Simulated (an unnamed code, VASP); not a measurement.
The cost of calculations on CH4

The system is a periodic cell of composition CH4. A relaxation of cell and atoms at the r²SCAN+rVV10 level (10 atoms, 6×6×4 k mesh) finished in 71 s in the unnamed code, on 4 threads of an Arm Neoverse V1.

Starting cell: 10 atoms, edges of 4.715, 4.715 and 5.139 Å, angles of 90°, 11.42 Å³ per atom. Relaxation of cell and atoms, run with the unnamed code. Settings: plane waves to 500 eV with PAW; a 6×6×4 k mesh; no spin polarisation. r²SCAN+rVV10 took 71 s on 4 threads of an Arm Neoverse V1. Result: relaxed volume 8.67 Å³/atom, gap 8.31 eV.

The cell is the same as at the start above. Single point with forces, stress and fields on a grid, run with VASP 6.6.1. Settings: plane waves to 520 eV with PAW (C, H); a 4×4×4 k mesh; no spin polarisation; PBEsol. Result: gap 7.59 eV, pressure −0.1 GPa, largest force 0.030 eV/Å.

A busy host probably lengthened the run of PBEsol.

The r²SCAN+rVV10 run was launched with:
    dft run input.yaml --threads 4 --pin off --max-ram 4608MiB --backend cpu --events-out ev --progress --plain --runs-dir out

Each time is the wall time of a single run on a shared host, where other jobs can slow it. The times of the unnamed code are those of a development build of December 2026. Gaps are read on the k mesh, which can miss the band edges. Results belong to these settings; their convergence is not shown here.
